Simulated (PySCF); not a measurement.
C6H9FO at 2 levels of theory: results, times and hardware

C6H9FO (SMILES C#CC(F)C(C)OC) has 17 atoms, and is taken here as neutral and with spin multiplicity 1. A run at the B3LYP/def2-TZVP level (302 basis functions) took 46 s in PySCF, on 1 thread of an Intel Xeon at 2.7 GHz. Every run below took under a minute.

Neighbour distances: C–F 1.38 Å, C–O 1.40 Å, C–C 1.21 to 1.54 Å, C–H 1.07 to 1.11 Å. Single points, run with PySCF 2.14.0 (with in-house routines). Settings: density fitting. Each run used 1 thread of an Intel Xeon at 2.7 GHz.

Method  Basis                      Energy (hartree)  HOMO–LUMO gap (eV)  Dipole (D)  Wall time  Notes
TPSS    6-311G** (198 functions)   −409.19010        5.55                1.51        44 s
B3LYP   def2-TZVP (302 functions)  −409.20373        7.22                1.85        46 s       continuum solvent, chloroform

No ratio is drawn from the two times, since the runs differ in settings.

Each time is the wall time of a single run on a shared host, where other jobs can slow it. Results belong to these settings; their convergence is not shown here.
